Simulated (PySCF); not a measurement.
# C4H6F3O: results and run times by method

C4H6F3O (SMILES CC([O-])CC(F)(F)F) has 14 atoms, and is taken here with a charge of −1 and with spin multiplicity 1. An NMR calculation at the PBE0/pcSseg-1 level (166 basis functions) took 35 s in PySCF, on 1 thread of an Intel Xeon Platinum 8259CL (Cascade Lake). Every run below took under a minute.

Neighbour distances: C–F 1.35 to 1.39 Å, C–O 1.28 Å, C–C 1.48 to 1.65 Å, C–H 1.09 to 1.14 Å. NMR calculations, run with PySCF 2.14.0 (with in-house routines). Settings: pcSseg-1 (166 functions); density fitting. Hardware for each run: 1 thread of an Intel Xeon Platinum 8259CL (Cascade Lake).

| Method | Mean C shielding (ppm) | Mean H shielding (ppm) | HOMO–LUMO gap (eV) | Wall time | Notes |
| --- | --- | --- | --- | --- | --- |
| PBE0 | 106.6 | 29.72 | 6.09 | 35 s | also field gradients and fields on a grid |
| ωB97X-D | 107.5 | 29.78 | 10.24 | 23 s | continuum solvent, benzene |

No cost ratio is given, since the runs differ in settings.

Each time is the wall time of a single run on a host shared with other jobs, which makes it rough. The results hold for the settings shown, and need not be converged.
